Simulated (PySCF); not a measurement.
# Timings for CeH2OCl3: PBE and ωB97X

CeH2OCl3 has 7 atoms, and is taken here as neutral and with spin multiplicity 1. A run at the ωB97X level (111 basis functions) needed 11 s in PySCF, on 2 threads of an Arm Neoverse V1, building on an earlier run. Every run below took under a minute.

Neighbour distances: Ce–Cl 2.60 to 2.61 Å, Ce–O 2.51 Å, O–H 0.97 Å. Single points with forces, computed with PySCF 2.14.0. Settings: Ce lcecp-1-SVP with ECP47, Cl def2-SVP, O def2-SVP, H def2-SVP (111 functions); density fitting; one f electron in the core, outside the multiplicity; started from an earlier run. Each run used 2 threads of an Arm Neoverse V1.

| Method | Energy (hartree) | HOMO–LUMO gap (eV) | Dipole (D) | Wall time |
| --- | --- | --- | --- | --- |
| PBE | −1488.44268 | 4.71 | 5.34 | 8.1 s |
| ωB97X | −1489.06242 | 10.98 | 5.48 | 11 s |

No ratio is drawn from the two times, because of a start from an earlier run.

The ωB97X run was launched with `OMP_NUM_THREADS=2 python run.py`.

Each time is the wall time of a single run on a host shared with other jobs, which makes it rough. Results belong to these settings; their convergence is not shown here.
